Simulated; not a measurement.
C5H9CuN2O at 9 levels of theory: results, times and hardware

C5H9CuN2O has 18 atoms, and is taken here as neutral and with spin multiplicity 1. A run at the RPA@PBE/def2-TZVP level (347 basis functions) finished in 37 s, on 4 threads of an Arm Neoverse N1, building on an earlier run. Every run below took under a minute.

Neighbour distances include: Cu–N 2.01 to 2.02 Å, Cu–C 1.79 to 2.41 Å, C–O 1.14 Å, C–N 1.33 to 1.43 Å. Single points, run with an electronic-structure code. Each one ran with 4 threads of an Arm Neoverse N1.

Method      Basis                      Energy (hartree)  Correlation energy (hartree)  HOMO–LUMO gap (eV)  Dipole (D)  Wall time  Notes
PBE-D4      def2-TZVP (347 functions)  −2020.69612       –                             1.81                1.15        14 s       no search from other starts; started from an earlier run; also forces
r²SCAN-D4   def2-TZVP (347 functions)  −2021.16624       –                             2.13                –           21 s       no search from other starts; started from an earlier run
HF          def2-TZVP (347 functions)  −2017.40825       –                             9.85                –           18 s       no search from other starts; started from an earlier run
PBE0-D4     def2-TZVP (347 functions)  −2020.69632       –                             3.76                –           21 s       no search from other starts; started from an earlier run
r²SCAN0-D4  def2-TZVP (347 functions)  −2021.04694       –                             3.98                –           31 s       no search from other starts; started from an earlier run
ωB97M-V     cc-pVDZ (200 functions)    −2021.04740       –                             –                   0.26        46 s       also forces
B2PLYP      def2-TZVP (347 functions)  −2020.76744       –                             –                   –           35 s       17 frozen orbitals; no search from other starts; started from an earlier run
MP2         def2-TZVP (347 functions)  −2019.33457       −1.92630                      –                   –           25 s       17 frozen orbitals; no search from other starts; started from an earlier run
RPA@PBE     def2-TZVP (347 functions)  −2020.13265       −2.87090                      –                   –           37 s       17 frozen orbitals; no search from other starts; started from an earlier run

No ratio to PBE-D4/def2-TZVP is drawn for the higher levels, since the runs differ in settings.

The RPA@PBE/def2-TZVP run was launched with:
    dft run in.yaml --threads 4 --pin off --events-out ev --progress --plain --max-ram 4787MiB

Each time is the wall time of a single run on a shared host, where other jobs can slow it. The program was a development build of December 2026, and later builds may differ in speed. Unless noted, its times include a search for a lower state from other starts. The results hold for the settings shown, and need not be converged.
